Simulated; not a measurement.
# C7H8Si at 3 levels of theory: results, times and hardware

C7H8Si (SMILES C#C[SiH]1C=CC=C1C) has 16 atoms, and is taken here as neutral and with spin multiplicity 1. A run at the CCSD(T)/def2-SVP level (156 basis functions) needed 31 s, on 4 threads of an Arm Neoverse V2. Every run below took under a minute.

Neighbour distances: Si–C 1.84 to 1.89 Å, C–C 1.22 to 1.49 Å, Si–H 1.49 Å, C–H 1.08 to 1.10 Å. Single points, computed with an electronic-structure code. Hardware for each run: 4 threads of an Arm Neoverse V2.
- MP2 (def2-TZVPP, 371 functions; 12 frozen orbitals): 9.6 s; energy −559.91108 hartree, correlation energy −1.21590 hartree
- CCSD(T) (def2-SVP, 156 functions; 12 frozen orbitals): 31 s; energy −559.40519 hartree, correlation energy −1.11143 hartree

No ratio is drawn from the two times, since the runs differ in settings.

Another geometry was used too. Neighbour distances: Si–C 1.85 to 1.90 Å, C–C 1.20 to 1.49 Å, Si–H 1.47 Å, C–H 1.05 to 1.09 Å. Single point, computed with an electronic-structure code. Settings: def2-SVP (156 functions); no search from other starts. r²SCAN-D4 took 1.8 s on 4 threads of an Arm Neoverse V2. Result: energy −560.47344 hartree.

The CCSD(T)/def2-SVP run was launched with `dft run input.yaml --threads 4 --pin off --max-ram 7830MiB --events-out events.jsonl --progress --plain --runs-dir runs`.

Each time is the wall time of a single run on a shared host, where other jobs can slow it. The times of the program are those of a development build of December 2026. Unless noted, its times include a search for a lower state from other starts. Results belong to these settings; their convergence is not shown here.
